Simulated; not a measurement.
# C3H6O3 at 3 levels of theory: results, times and hardware

C3H6O3 (SMILES CO.O=C=CO) has 12 atoms, and is taken here as neutral and with spin multiplicity 1. A geometry optimisation at the PBE0-D4/def2-TZVPP level (270 basis functions) finished in 2.7 min, on 4 threads of an Arm Neoverse V1. Every run below took under ten minutes.

Neighbour distances at the start: C–O 1.19 to 1.43 Å, C–C 1.33 Å, O–H 0.98 to 0.99 Å, C–H 1.10 to 1.11 Å. No bond of normal length joins CH4O and C2H2O2, which come within 1.76 Å. Geometry optimisations, computed with an electronic-structure code.
- PBE-D4 (def2-SVP, 114 functions): 74 s on 4 threads of an AMD EPYC (Zen 3); energy −342.89493 hartree, dipole 2.23 D
- HF (6-31G*, 102 functions): 8.0 min on 4 threads of an AMD EPYC (Zen 3); energy −341.60033 hartree, dipole 4.58 D
- PBE0-D4 (def2-TZVPP, 270 functions): 2.7 min on 4 threads of an Arm Neoverse V1; energy −343.30014 hartree, dipole 2.50 D

No ratio to PBE-D4/def2-SVP is drawn for PBE0-D4/def2-TZVPP, since the runs differ in hardware and settings.

The PBE0-D4/def2-TZVPP run was launched with `dft run input.yaml --threads 4 --pin off --max-ram 10240MiB --backend cpu --events-out ev --progress --plain --runs-dir out`.

Each time is the wall time of a single run on a shared host, where other jobs can slow it. The times of the program are those of a development build of December 2026. Unless noted, its times include a search for a lower state from other starts. Results belong to these settings; their convergence is not shown here.
